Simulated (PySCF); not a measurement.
# What ωB97X-D and PBE0 cost for C7H7ClO3

C7H7ClO3 (SMILES CC(C)C1=C(Cl)C(=O)OC1=O) has 18 atoms, and is taken here as neutral and with spin multiplicity 1. An NMR calculation at the PBE0/pcSseg-1 level (229 basis functions) finished in 30 s in PySCF, on 2 threads of an AMD EPYC 9R14 (Zen 4).

Neighbour distances: C–Cl 1.69 Å, C–O 1.19 to 1.38 Å, C–C 1.34 to 1.53 Å, C–H 1.10 Å. NMR calculations, run with PySCF 2.14.0 (with in-house routines). Settings: density fitting. Each one ran with 2 threads of an AMD EPYC 9R14 (Zen 4).

| Method | Basis | Mean C shielding (ppm) | Mean H shielding (ppm) | HOMO–LUMO gap (eV) | Wall time | Notes |
| --- | --- | --- | --- | --- | --- | --- |
| PBE0 | pcSseg-1 (229 functions) | 84.3 | 29.74 | 5.38 | 30 s | also field gradients |
| ωB97X-D | pcSseg-2 (501 functions) | 80.1 | 29.82 | 8.89 | 2.3 min |  |

No ratio is drawn from the two times, since the runs differ in settings.

Each time is the wall time of a single run on a host shared with other jobs, which makes it rough. Results belong to these settings; their convergence is not shown here.
